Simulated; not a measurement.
What PBE and CCSD(T) cost for MgH2Se

MgH2Se has 4 atoms, and is taken here as neutral and with spin multiplicity 3, which need not be its ground state. A run at the CCSD(T)/def2-QZVPP level (212 basis functions) took 11 min, on 1 thread of an Intel Xeon Platinum 8259CL (Cascade Lake).

Neighbour distances: Mg–Se 2.59 Å, Se–H 1.48 Å, Mg–H 1.92 Å. Single points, run with an electronic-structure code.

Method   Basis                       Energy (hartree)  Correlation energy (hartree)  Wall time  Hardware                                             Notes
BLYP     def2-QZVPP (212 functions)  −2602.86209       –                             20 s       1 thread, Intel Xeon Platinum 8259CL (Cascade Lake)  unrestricted
PBE      def2-QZVPP (212 functions)  −2602.33465       –                             23 s       1 thread, Intel Xeon Platinum 8259CL (Cascade Lake)  unrestricted
B97M-V   def2-QZVPP (212 functions)  −2602.33031       –                             63 s       1 thread, Intel Xeon Platinum 8259CL (Cascade Lake)  unrestricted
r²SCAN   def2-QZVPP (212 functions)  −2602.78350       –                             33 s       1 thread, Intel Xeon Platinum 8259CL (Cascade Lake)  unrestricted
HF       def2-QZVPP (212 functions)  −2600.61263       –                             14 s       1 thread, Intel Xeon Platinum 8259CL (Cascade Lake)  unrestricted
B3LYP    def2-QZVPP (212 functions)  −2602.87931       –                             16 s       1 thread, Intel Xeon Platinum 8259CL (Cascade Lake)  unrestricted
PBE0     def2-QZVPP (212 functions)  −2602.42687       –                             17 s       1 thread, Intel Xeon Platinum 8259CL (Cascade Lake)  unrestricted
ωB97M-V  def2-QZVPP (212 functions)  −2602.65094       –                             45 s       1 thread, Intel Xeon Platinum 8259CL (Cascade Lake)  unrestricted
B2PLYP   def2-QZVPP (212 functions)  −2602.28450       –                             30 s       1 thread, Intel Xeon Platinum 8259CL (Cascade Lake)  19 frozen orbitals; unrestricted
CCSD(T)  def2-TZVPP (108 functions)  −2600.77541       −0.22523                      9.5 s      1 × NVIDIA H100 + 2 threads, AMD EPYC 7R13 (Zen 3)   19 frozen orbitals; restricted open-shell
CCSD(T)  def2-QZVPP (212 functions)  −2600.84846       −0.24186                      11 min     1 thread, Intel Xeon Platinum 8259CL (Cascade Lake)  19 frozen orbitals; restricted open-shell

No ratio to PBE/def2-QZVPP is drawn for the higher levels, because of different hardware or settings or searches for a lower state.

The CCSD(T)/def2-QZVPP run was launched with:
    dft run in.yaml --threads 1 --pin off --events-out ev --progress --plain --max-ram 2393MiB

Each time is the wall time of a single run on a shared host, where other jobs can slow it. Other jobs may have used the GPU too. The program was a development build of December 2026, and later builds may differ in speed. Unless noted, its times include a search for a lower state from other starts. Results belong to these settings; their convergence is not shown here.
